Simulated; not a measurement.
What PBE and PBE0 cost for Zn8S7Cl2

Zn8S7Cl2 has 17 atoms, and is taken here with a charge of +1 and with spin multiplicity 2. A run at the PBE0-D4/def2-TZVP level (717 basis functions) needed 18 s, on one NVIDIA H100 GPU and 2 threads of an AMD EPYC 7R13 (Zen 3). Every run below took under a minute.

Neighbour distances: Zn–Zn 2.70 to 3.04 Å, Zn–Cl 2.29 to 2.62 Å, Zn–S 2.15 to 2.67 Å. Single points, computed with an electronic-structure code. Settings: def2-TZVP (717 functions); unrestricted; no search from other starts; density fitting. Each run used one NVIDIA H100 GPU and 2 threads of an AMD EPYC 7R13 (Zen 3).

Method   Energy (hartree)  Wall time  Notes
PBE-D4   −17939.87128      11 s       started from an earlier run
PBE0-D4  −17940.30275      18 s

No cost ratio is given, since the runs differ in settings.

The PBE0-D4 run was launched with:
    dft run in.yaml --threads 2 --pin off --events-out ev --progress --plain --max-ram 32768MiB --backend cuda --devices 0, --max-vram 18GiB

Each time is the wall time of a single run on a shared host, where other jobs can slow it. Other jobs may have used the GPU too. The program was a development build of December 2026, and later builds may differ in speed. Results belong to these settings; their convergence is not shown here.
